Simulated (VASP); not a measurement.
# What PBEsol and PBE0 cost for Zr23N32

The system is a supercell of composition Zr23N32 with a charge of −4 per cell. A run at the PBE0 level (55 atoms, 1×1×1 k mesh) finished in 8.7 min in VASP, on one NVIDIA H100 GPU and 4 MPI ranks on an AMD EPYC 7R13 (Zen 3).

Cell: 55 atoms, edges of 9.660, 6.533 and 10.770 Å, angles of 90°, 12.36 Å³ per atom. Single points with forces and stress, computed with VASP 6.6.1. Settings: plane waves to 520 eV with PAW (N, Zr_sv); a 1×1×1 k mesh; no spin polarisation.

| Method | Largest force (eV/Å) | Wall time | Hardware | Notes |
| --- | --- | --- | --- | --- |
| PBEsol | 0.059 | 4.1 min | 1 MPI rank, AMD EPYC (Zen 5) |  |
| PBE0 | 0.305 | 8.7 min | 1 × NVIDIA H100 + 4 MPI ranks, AMD EPYC 7R13 (Zen 3) | PRECFOCK = Fast |

No cost ratio is given, since the runs differ in hardware and settings. The time of PBE0 includes a first step with PBE, which took 2.0 min. A busy host probably lengthened the run of PBE0.

Each step of the PBE0 run was launched with `mpirun -np 4 vasp_gam > vasp.out`.

Each time is the wall time of a single run on a shared host, where other jobs can slow it. Other jobs may have used the GPU too. The 1×1×1 mesh is coarse, and a denser one would cost more. Results belong to these settings; their convergence is not shown here.
